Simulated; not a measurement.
# The cost of calculations on C5H6GeOS

C5H6GeOS (SMILES O=Cc1ccs[c]1[GeH3]) has 14 atoms, and is taken here as neutral and with spin multiplicity 1. A run at the CCSD(T)/def2-SVP level (164 basis functions) took 1.8 min, on 2 threads of an Arm Neoverse V2. Every run below took under five minutes.

Neighbour distances include: Ge–C 1.96 Å, C–S 1.72 to 1.73 Å, C–O 1.21 Å, C–C 1.37 to 1.47 Å. Single points, run with an electronic-structure code. Each run used 2 threads of an Arm Neoverse V2.

| Method | Basis | Energy (hartree) | Correlation energy (hartree) | Wall time | Notes |
| --- | --- | --- | --- | --- | --- |
| MP2 | def2-TZVPP (360 functions) | −2742.13041 | −1.45261 | 25 s | 20 frozen orbitals |
| CCSD(T) | def2-SVP (164 functions) | −2741.25921 | −1.28788 | 1.8 min | 20 frozen orbitals |

No cost ratio is given, since the runs differ in settings.

Another geometry was used too. Neighbour distances include: Ge–C 1.94 Å, C–S 1.72 Å, C–O 1.20 Å, C–C 1.35 to 1.45 Å. Single point, run with an electronic-structure code. Settings: def2-SVP (164 functions); no search from other starts. r²SCAN-D4 took 4.5 s on 2 threads of an Arm Neoverse V2. Result: energy −2743.77306 hartree, HOMO–LUMO gap 3.59 eV.

The CCSD(T)/def2-SVP run was launched with `dft run input.yaml --threads 2 --pin off --max-ram 5220MiB --events-out events.jsonl --progress --plain --runs-dir runs`.

Times are wall-clock times, each measured once on a shared host, where other jobs can slow it. The program was a development build of December 2026, and later builds may differ in speed. Unless noted, its times include a search for a lower state from other starts. The results hold for the settings shown, and need not be converged.
